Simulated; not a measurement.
# SiH4Se2S: results and run times by method

SiH4Se2S (SMILES [SiH3][Se][Se]S) has 8 atoms, and is taken here as neutral and with spin multiplicity 1. A run at the r²SCAN-D4/def2-SVP level (120 basis functions) finished in 7.5 s, on 2 threads of an AMD EPYC (Zen 3). Every run below took under ten seconds.

Neighbour distances include: Se–Se 2.33 Å, Se–S 2.18 Å, Si–Se 2.31 Å, S–H 1.34 Å. Single points, computed with an electronic-structure code. Each one ran with 2 threads of an AMD EPYC (Zen 3).

| Method | Basis | Energy (hartree) | Wall time | Notes |
| --- | --- | --- | --- | --- |
| r²SCAN-D4 | def2-SVP (120 functions) | −5492.36991 | 7.5 s | no search from other starts |
| HF | STO-3G (58 functions) | −5428.27718 | 2.2 s |  |

No cost ratio is given, since the runs differ in settings.

The r²SCAN-D4/def2-SVP run was launched with `dft run input.yaml --threads 2 --pin off --max-ram 4350MiB --events-out events.jsonl --progress --plain --runs-dir runs`.

Each time is the wall time of a single run on a shared host, where other jobs can slow it. The program was a development build of December 2026, and later builds may differ in speed. Unless noted, its times include a search for a lower state from other starts. Results belong to these settings; their convergence is not shown here.
